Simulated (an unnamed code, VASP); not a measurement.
# MgLa2Se4 at 2 levels of theory: results, times and hardware

The system is a crystal of composition MgLa2Se4. A relaxation of cell and atoms at the r²SCAN+rVV10 level (7 atoms, 6×6×6 k mesh) finished in 2.7 min in the unnamed code, on 4 threads of an Arm Neoverse V1.

Starting cell: 7 atoms, space group I-42m, edges of 6.307 Å, angles of 112.2°, 112.2° and 104.2°, 27.41 Å³ per atom. Relaxation of cell and atoms, computed with the unnamed code. Settings: plane waves to 500 eV with PAW; a 6×6×6 k mesh; no spin polarisation. r²SCAN+rVV10 took 2.7 min on 4 threads of an Arm Neoverse V1. Result: relaxed volume 28.47 Å³/atom, gap 1.25 eV.

The cell is the same as at the start above. Single point with forces and stress, run with VASP 6.6.1. Settings: plane waves to 600 eV with PAW (La, Mg, Se); a 6×6×6 k mesh; no spin polarisation; PBEsol, with 1 MPI rank on an AMD EPYC (Zen 5). Result: gap 0.66 eV, pressure 0.0 GPa, largest force 0.005 eV/Å.

The r²SCAN+rVV10 run was launched with `dft run input.yaml --threads 4 --pin off --max-ram 4608MiB --backend cpu --events-out ev --progress --plain --runs-dir out`.

Times are wall-clock times, each measured once on a shared host, where other jobs can slow it. The times of the unnamed code are those of a development build of December 2026. Gaps are read on the k mesh, which can miss the band edges. The results hold for the settings shown, and need not be converged.
